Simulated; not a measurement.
# How long does r²SCAN take for BTeOF?

BTeOF has 4 atoms, and is taken here as neutral and with spin multiplicity 3, which need not be its ground state. A run at the r²SCAN-D4/def2-SVP level (68 basis functions) took 6.3 s, on 1 thread of an Intel Xeon at 2.5 GHz (Skylake/Cascade Lake). Every run below took under ten seconds.

Neighbour distances: Te–F 1.99 Å, B–O 1.19 Å. No bond of normal length joins BO and TeF, which come within 2.66 Å. Single points, computed with an electronic-structure code. Settings: unrestricted. Each run used 1 thread of an Intel Xeon at 2.5 GHz (Skylake/Cascade Lake).
- r²SCAN-D4 (def2-SVP, 68 functions; no search from other starts; core potential): 6.3 s; energy −467.69979 hartree
- HF (STO-3G, 42 functions): 9.3 s; energy −6743.28458 hartree

No cost ratio is given, since the runs differ in settings. ⟨S²⟩ of the unrestricted determinant reaches 2.20, against 2.00 for a pure spin state.

The r²SCAN-D4/def2-SVP run was launched with `dft run input.yaml --threads 1 --pin off --max-ram 2610MiB --events-out events.jsonl --progress --plain --runs-dir runs`.

Times are wall-clock times, each measured once on a shared host, where other jobs can slow it. The program was a development build of December 2026, and later builds may differ in speed. Unless noted, its times include a search for a lower state from other starts. Results belong to these settings; their convergence is not shown here.
